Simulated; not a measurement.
# Timings for CH5B2NOS: LDA and PBE0

CH5B2NOS (SMILES BC1(N)OB1S) has 11 atoms, and is taken here as neutral and with spin multiplicity 1. A geometry optimisation at the PBE0-D4/def2-SVP level (113 basis functions) took 96 s, on 2 threads of an Intel Xeon Platinum 8488C (Sapphire Rapids). Every run below took under five minutes.

Neighbour distances at the start include: B–S 1.88 Å, C–O 1.40 Å, C–N 1.44 Å, B–O 1.57 Å. Geometry optimisations, computed with an electronic-structure code. Settings: def2-SVP (113 functions).

| Method | Energy (hartree) | Dipole (D) | Wall time | Hardware |
| --- | --- | --- | --- | --- |
| LDA | −615.42530 | 4.15 | 42 s | 2 threads, Arm Neoverse V1 |
| PBE0-D4 | −618.34154 | 4.07 | 96 s | 2 threads, Intel Xeon Platinum 8488C (Sapphire Rapids) |

No cost ratio is given, since the runs differ in hardware and settings.

The PBE0-D4 run was launched with `dft run input.yaml --threads 2 --pin off --max-ram 3072MiB --backend cpu --events-out ev --progress --plain --runs-dir out`.

Times are wall-clock times, each measured once on a shared host, where other jobs can slow it. The program was a development build of December 2026, and later builds may differ in speed. Unless noted, its times include a search for a lower state from other starts. Results belong to these settings; their convergence is not shown here.
